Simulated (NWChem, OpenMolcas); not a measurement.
# C6H10O: results and run times by method

C6H10O (SMILES O=C1CCCCC1) has 17 atoms, and is taken here as neutral and with spin multiplicity 3, which need not be its ground state. A run at the MP2/6-31G* level (118 basis functions) finished in NWChem, on 1 thread of an Intel Xeon 6975P-C (Granite Rapids).

Neighbour distances: C–O 1.21 Å, C–C 1.51 to 1.53 Å, C–H 1.09 to 1.10 Å. Single points, run with OpenMolcas 26.06. Settings: 6-31G* (118 functions); unrestricted. Each run used 1 thread of an Arm Neoverse V2.

| Method | Energy (hartree) | Dipole (D) | Wall time |
| --- | --- | --- | --- |
| PBE | −309.34371 | 2.00 | 2.5 min |
| SVWN5 | −307.00297 | 2.15 | 99 s |
| TPSS | −309.80014 | 1.98 | 4.1 min |
| r²SCAN | −309.56552 | 2.00 | 4.1 min |
| HF | −307.78889 | 1.47 | 20 s |
| B3LYP | −309.74761 | 1.88 | 2.4 min |
| M06-2X | −309.59547 | 1.82 | 3.6 min |
| PBE0 | −309.38875 | 1.87 | 2.3 min |

On like hardware and at like settings, r²SCAN took about 1.6 times as long as PBE, and PBE0 about 0.90 times. A ratio under one can come from fewer iterations or a quieter host.

The geometry is the same as above. Single points, computed with NWChem 7.3.0. Settings: 6-31G* (118 functions); unrestricted. Hardware for each run: 1 thread of an Intel Xeon 6975P-C (Granite Rapids).

| Method | Energy (hartree) | Correlation energy (hartree) | Dipole (D) | Notes |
| --- | --- | --- | --- | --- |
| PBE | −309.34371 | – | 2.00 |  |
| HF | −307.78889 | – | 1.47 |  |
| B3LYP | −309.74761 | – | 1.88 |  |
| MP2 | −308.67727 | −0.88838 | – | 7 frozen orbitals |

The MP2 run was launched with `nwchem mol.nw > mol.out`.

Times are wall-clock times, each measured once on a host shared with other jobs, which makes it rough. The results hold for the settings shown, and need not be converged.
